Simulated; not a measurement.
# How long does RPA@PBE take for C5H4Cl4Ti?

C5H4Cl4Ti has 14 atoms, and is taken here as neutral and with spin multiplicity 1. A run at the RPA@PBE/def2-SVP level (193 basis functions) took 17 s, on 4 threads of an Intel Xeon at 2.5 GHz, building on an earlier run. Every run below took under a minute.

Neighbour distances include: Ti–Cl 2.21 Å, Ti–C 2.35 to 2.38 Å, C–Cl 1.71 Å, C–C 1.42 Å. Single points, run with an electronic-structure code. Settings: no search from other starts. Each run used 4 threads of an Intel Xeon at 2.5 GHz.

| Method | Basis | Energy (hartree) | Correlation energy (hartree) | HOMO–LUMO gap (eV) | Wall time | Notes |
| --- | --- | --- | --- | --- | --- | --- |
| PBE-D4 | def2-SVP (193 functions) | −2881.42743 | – | 2.71 | 9.5 s | started from an earlier run |
| r²SCAN-D4 | def2-TZVP (372 functions) | −2883.32736 | – | 2.98 | 35 s | started from an earlier run |
| HF | 6-31G (132 functions) | −2877.96498 | – | 10.94 | 7.5 s |  |
| B3LYP-D4 | 6-31G (132 functions) | −2883.28953 | – | 4.21 | 11 s |  |
| PBE0-D4 | def2-SVP (193 functions) | −2881.59591 | – | 4.65 | 16 s | started from an earlier run |
| MP2 | def2-SVP (193 functions) | −2878.96272 | −1.54885 | – | 16 s | 30 frozen orbitals; started from an earlier run |
| RPA@PBE | def2-SVP (193 functions) | −2879.67332 | −2.38115 | – | 17 s | 30 frozen orbitals; started from an earlier run |

On like hardware and at like settings, B3LYP-D4/6-31G took about 1.5 times as long as HF/6-31G. No ratio to HF/6-31G is drawn for PBE0-D4/def2-SVP, MP2/def2-SVP or RPA@PBE/def2-SVP, since the runs differ in settings.

The RPA@PBE/def2-SVP run was launched with `dft run in.yaml --threads 4 --pin off --events-out ev --progress --plain --max-ram 6963MiB`.

Times are wall-clock times, each measured once on a shared host, where other jobs can slow it. The program was a development build of December 2026, and later builds may differ in speed. The results hold for the settings shown, and need not be converged.
